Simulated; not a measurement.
# How long does r²SCAN take for Nb2PtB4?

The system is a crystal of composition Nb2PtB4. A run at the r²SCAN level (7 atoms, 12×12×4 k mesh) finished in 23 s, on 1 thread of an Arm Neoverse V1. Every run below took under a minute.

Cell: 7 atoms, space group P-3m1, edges of 3.123, 3.123 and 9.063 Å, angles of 90°, 90° and 120°, 10.93 Å³ per atom. Single points with forces and stress, run with an electronic-structure code. Settings: a 12×12×4 k mesh; no spin polarisation. Hardware for each run: 1 thread of an Arm Neoverse V1.
- PBE (plane waves to 420 eV with PAW): 8.5 s; no gap, pressure 0.1 GPa, largest force 0.017 eV/Å
- r²SCAN (plane waves to 500 eV with PAW): 23 s; no gap, pressure −1.7 GPa, largest force 0.109 eV/Å

No cost ratio is given, since the runs differ in settings.

The r²SCAN run was launched with `dft run input.yaml --threads 1 --pin off --max-ram 2560MiB --backend cpu --events-out ev --progress --plain --runs-dir out`.

Each time is the wall time of a single run on a host shared with other jobs, which makes it rough. The program was a development build of December 2026, and later builds may differ in speed. The results hold for the settings shown, and need not be converged.
